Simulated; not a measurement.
# How long does r²SCAN take for Si4C3?

The system is a crystal of composition Si4C3. A run at the r²SCAN level (7 atoms, 8×8×8 k mesh) needed 16 s, on 1 thread of an Intel Xeon Platinum 8259CL (Cascade Lake). Every run below took under five minutes.

Cell: 7 atoms, space group P-43m, edges of 4.357 Å, angles of 90°, 11.82 Å³ per atom. Single points with forces and stress, run with an electronic-structure code. Settings: an 8×8×8 k mesh; no spin polarisation. Each run used 1 thread of an Intel Xeon Platinum 8259CL (Cascade Lake).
- PBE (plane waves to 420 eV with PAW; also bands on a path, DOS, Bader charges, populations and fields on a grid): 2.6 min; no gap, pressure 0.0 GPa, largest force 0.001 eV/Å
- r²SCAN (plane waves to 500 eV with PAW): 16 s; no gap, pressure −2.2 GPa, largest force 0.193 eV/Å

No ratio is drawn from the two times, since the runs differ in settings.

The r²SCAN run was launched with `dft run input.yaml --threads 1 --pin off --max-ram 2560MiB --backend cpu --events-out ev --progress --plain --runs-dir out`.

Times are wall-clock times, each measured once on a shared host, where other jobs can slow it. The program was a development build of December 2026, and later builds may differ in speed. The results hold for the settings shown, and need not be converged.
